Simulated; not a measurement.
How long does CCSD(T) take for Pd3H5?

Pd3H5 has 8 atoms, and is taken here as neutral and with spin multiplicity 2. A run at the CCSD(T)/def2-SVP level (118 basis functions) finished in 8.1 min, on 2 threads of an Arm Neoverse V2, building on an earlier run. Every run below took under ten minutes.

Neighbour distances: Pd–Pd 2.61 to 2.89 Å, Pd–H 1.57 to 1.83 Å. Single points, computed with an electronic-structure code. Settings: unrestricted; no search from other starts; core potential; started from an earlier run. Each run used 2 threads of an Arm Neoverse V2.

Method     Basis                      Energy (hartree)  Correlation energy (hartree)  Dipole (D)  Wall time  Notes
PBE-D4     def2-TZVP (150 functions)  −386.79887        –                             2.39        7.5 s      also forces
B97M-V     def2-TZVP (150 functions)  −386.68511        –                             –           26 s
r²SCAN-D4  def2-TZVP (150 functions)  −386.86598        –                             –           15 s
PBE0-D4    def2-TZVP (150 functions)  −386.68092        –                             –           12 s
PBE-QIDH   def2-TZVP (150 functions)  −386.27837        –                             –           20 s       no frozen orbitals
CCSD(T)    def2-SVP (118 functions)   −385.06782        −1.23264                      –           8.1 min    no frozen orbitals

No ratio to PBE-D4/def2-TZVP is drawn for the higher levels, since the runs differ in settings. ⟨S²⟩ of the unrestricted determinant reaches 0.96, against 0.75 for a pure spin state.

The CCSD(T)/def2-SVP run was launched with:
    dft run in.yaml --threads 2 --pin off --events-out ev --progress --plain --max-ram 4352MiB

Each time is the wall time of a single run on a shared host, where other jobs can slow it. The program was a development build of December 2026, and later builds may differ in speed. The results hold for the settings shown, and need not be converged.
